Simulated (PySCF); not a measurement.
# How long does PBE0 take for C6H12?

C6H12 (SMILES CCCC1CC1) has 18 atoms, and is taken here as neutral and with spin multiplicity 1. An NMR calculation at the PBE0/pcSseg-1 level (162 basis functions) took 29 s in PySCF, on 1 thread of an Arm Neoverse V2.

Neighbour distances: C–C 1.50 to 1.53 Å, C–H 1.08 to 1.09 Å. NMR calculations, run with PySCF 2.14.0 (with in-house routines). Settings: density fitting. Each run used 1 thread of an Arm Neoverse V2.
- PBE0 (pcSseg-1, 162 functions): 29 s; mean C shielding 167.8 ppm, mean H shielding 30.92 ppm, HOMO–LUMO gap 9.51 eV
- ωB97X (MINI, 42 functions): 3.8 s; mean C shielding 209.6 ppm, mean H shielding 29.95 ppm, HOMO–LUMO gap 18.19 eV

No ratio is drawn from the two times, since the runs differ in settings.

Each time is the wall time of a single run on a host shared with other jobs, which makes it rough. The results hold for the settings shown, and need not be converged.
